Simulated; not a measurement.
# The cost of calculations on C4H2F3O

C4H2F3O (SMILES [O+]#CCC(F)=C(F)F) has 10 atoms, and is taken here with a charge of +1 and with spin multiplicity 1. A run at the CCSD(T)/def2-SVP level (122 basis functions) took 31 s, on 2 threads of an Intel Xeon at 2.7 GHz.

Neighbour distances: C–F 1.29 to 1.33 Å, C–O 1.12 Å, C–C 1.35 to 1.51 Å, C–H 1.11 Å. Single points, run with an electronic-structure code. Hardware for each run: 2 threads of an Intel Xeon at 2.7 GHz.

| Method | Basis | Energy (hartree) | Correlation energy (hartree) | Wall time | Notes |
| --- | --- | --- | --- | --- | --- |
| MP2 | def2-TZVPP (276 functions) | −527.25027 | −1.56141 | 9.9 s | 8 frozen orbitals |
| CCSD(T) | def2-SVP (122 functions) | −526.33450 | −1.29343 | 31 s | 8 frozen orbitals |

No cost ratio is given, since the runs differ in settings.

Another geometry was used too. Neighbour distances: C–F 1.29 to 1.33 Å, C–O 1.11 Å, C–C 1.34 to 1.53 Å, C–H 1.10 to 1.11 Å. Single point, computed with an electronic-structure code. Settings: def2-SVP (122 functions); no search from other starts. r²SCAN-D4 took 1.6 s on 2 threads of an Intel Xeon at 2.7 GHz. Result: energy −527.35401 hartree.

The CCSD(T)/def2-SVP run was launched with `dft run input.yaml --threads 2 --pin off --max-ram 4350MiB --events-out events.jsonl --progress --plain --runs-dir runs`.

Each time is the wall time of a single run on a host shared with other jobs, which makes it rough. The times of the program are those of a development build of December 2026. Unless noted, its times include a search for a lower state from other starts. Results belong to these settings; their convergence is not shown here.
